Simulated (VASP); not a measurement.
# What PBEsol and r²SCAN cost for ZrS

The system is a crystal of composition ZrS. A run at the r²SCAN level (2 atoms, 6×6×6 k mesh) took 83 s in VASP, with 1 MPI rank on an AMD EPYC 7R13 (Zen 3).

Cell: 2 atoms, space group P-6m2, edges of 3.394, 3.394 and 3.434 Å, angles of 90°, 90° and 120°, 17.12 Å³ per atom. Single point with forces and stress, run with VASP 6.6.1. Settings: plane waves to 520 eV with PAW (S, Zr_sv); a 6×6×6 k mesh; no spin polarisation. r²SCAN took 83 s with 1 MPI rank on an AMD EPYC 7R13 (Zen 3). Result: no gap, pressure 6.9 GPa.

The time of r²SCAN includes a first step with PBE, which took 14 s. A busy host probably lengthened the run of r²SCAN.

Another cell: 2 atoms, space group P-6m2, edges of 3.524, 3.524 and 3.570 Å, angles of 90°, 90° and 120°, 19.20 Å³ per atom. Single point with forces and stress, run with VASP 6.6.1. Settings: plane waves to 520 eV with PAW (S, Zr_sv); a 15×15×12 k mesh; no spin polarisation. PBEsol took 88 s with 1 MPI rank on an Intel Xeon Platinum 8488C (Sapphire Rapids). Result: no gap, pressure −13.0 GPa.

A busy host probably lengthened the run of PBEsol.

Each step of the r²SCAN run was launched with `mpirun -np 1 vasp_std > vasp.out`.

Each time is the wall time of a single run on a host shared with other jobs, which makes it rough. Results belong to these settings; their convergence is not shown here.
